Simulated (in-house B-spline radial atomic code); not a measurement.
System: the americium ion Am²⁷⁺, configuration [Kr] 4d9 4f14 5s2 5p6 7g1 (open shells shared over both j by 2j + 1). Method: Dirac-Hartree-Fock, average of configuration, Fermi nucleus, basis-set limit; computed with an in-house B-spline radial code.

Wanted: the electron density ρ(r) on a logarithmic scale.

The density falls from 5.5×10⁶ electrons/bohr³ at the inner end (r = 0.00021 bohr) to 0.001 at r = 3.22 bohr, a common measure of the size of an atom or ion. The highest occupied orbital, 7g9/2 (⟨r⟩ = 2.07 bohr, −233.3 eV), is also the most diffuse and sets the fall-off far out: over the last part drawn ln ρ falls by 4.1 per bohr, against 2√(−2ε) = 8.3 for the pure exponential. The steps in the slope mark the shells; the radial density has its minima at 0.017, 0.070 and 0.20 bohr.

[The picture that belongs here is missing.]

The calculation behind this took 1.9 s on one thread (processor not recorded).
